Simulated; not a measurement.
# CH7ClGeSi at 11 levels of theory: results, times and hardware

CH7ClGeSi (SMILES C[SiH2][GeH2][Cl]) has 11 atoms, and is taken here as neutral and with spin multiplicity 1. A run at the CCSD(T)/def2-TZVPP level (261 basis functions) needed 3.7 min, on 4 threads of an Arm Neoverse V2.

Neighbour distances include: Ge–Cl 2.18 Å, Ge–Si 2.38 Å, Si–C 1.87 Å, Ge–H 1.54 Å. Single points, computed with an electronic-structure code. Each run used 4 threads of an Arm Neoverse V2.

| Method | Basis | Energy (hartree) | Correlation energy (hartree) | HOMO–LUMO gap (eV) | Dipole (D) | Wall time | Notes |
| --- | --- | --- | --- | --- | --- | --- | --- |
| BLYP-D4 | def2-TZVPP (261 functions) | −2869.13497 | – | 5.27 | – | 2.5 s |  |
| revPBE-D4 | def2-TZVPP (261 functions) | −2868.80902 | – | 5.35 | – | 2.5 s |  |
| B97M-V | def2-TZVPP (261 functions) | −2868.52852 | – | 5.90 | – | 11 s |  |
| r²SCAN-D4 | def2-TZVPP (261 functions) | −2869.01458 | – | 5.83 | 2.28 | 6.5 s | also forces |
| CAM-B3LYP-D4 | def2-TZVPP (261 functions) | −2869.22587 | – | 9.62 | – | 5.0 s |  |
| HSE06-D4 | def2-TZVPP (261 functions) | −2868.50735 | – | 6.56 | – | 4.6 s |  |
| PBE0-D4 | def2-TZVPP (261 functions) | −2868.52479 | – | 7.32 | – | 4.3 s |  |
| PBE-QIDH | def2-TZVPP (261 functions) | −2868.01725 | – | – | – | 7.0 s | 20 frozen orbitals |
| MP2 | def2-QZVPP (496 functions) | −2866.96201 | −1.05738 | – | – | 28 s | 20 frozen orbitals |
| RPA@PBE | def2-TZVPP (261 functions) | −2867.06248 | −1.28981 | – | – | 6.0 s | 20 frozen orbitals |
| CCSD(T) | def2-TZVPP (261 functions) | −2866.67978 | −0.84084 | – | – | 3.7 min | 20 frozen orbitals |

On like hardware and at like settings, PBE-QIDH/def2-TZVPP took about 2.8 times as long as BLYP-D4/def2-TZVPP, RPA@PBE/def2-TZVPP about 2.4 times and CCSD(T)/def2-TZVPP about 88 times. No ratio to BLYP-D4/def2-TZVPP is drawn for r²SCAN-D4/def2-TZVPP or MP2/def2-QZVPP, since the runs differ in settings.

The CCSD(T)/def2-TZVPP run was launched with `dft run in.yaml --threads 4 --pin off --events-out ev --progress --plain --max-ram 10444MiB`.

Times are wall-clock times, each measured once on a host shared with other jobs, which makes it rough. The times of the program are those of a development build of December 2026. Unless noted, its times include a search for a lower state from other starts. The results hold for the settings shown, and need not be converged.
